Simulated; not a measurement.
# C6H9ClSi at 4 levels of theory: results, times and hardware

C6H9ClSi has 17 atoms, and is taken here with a charge of +1 and with spin multiplicity 2. A run at the CCSD(T)/def2-SVP level (165 basis functions) needed 90 s, on 4 threads of an Intel Xeon 6975P-C (Granite Rapids), building on an earlier run. Every run below took under five minutes.

Neighbour distances: Si–Cl 2.10 Å, Si–C 1.88 Å, C–C 1.35 Å, C–H 1.10 to 1.11 Å. Single points, run with an electronic-structure code. Settings: unrestricted; no search from other starts. Hardware for each run: 4 threads of an Intel Xeon 6975P-C (Granite Rapids).
- PBE-D4 (def2-TZVP, 314 functions; started from an earlier run): 5.5 s; energy −982.87887 hartree
- CAM-B3LYP-D4 (def2-TZVP, 314 functions; started from an earlier run): 28 s; energy −983.39096 hartree
- PBE0-D4 (def2-TZVP, 314 functions): 13 s; energy −982.95702 hartree
- CCSD(T) (def2-SVP, 165 functions; 16 frozen orbitals; started from an earlier run): 90 s; energy −981.25953 hartree, correlation energy −1.09812 hartree

No ratio to PBE-D4/def2-TZVP is drawn for CAM-B3LYP-D4/def2-TZVP, PBE0-D4/def2-TZVP or CCSD(T)/def2-SVP, because of different settings or a start from an earlier run.

The CCSD(T)/def2-SVP run was launched with `dft run in.yaml --threads 4 --pin off --events-out ev --progress --plain --max-ram 8704MiB`.

Each time is the wall time of a single run on a shared host, where other jobs can slow it. The program was a development build of December 2026, and later builds may differ in speed. Results belong to these settings; their convergence is not shown here.
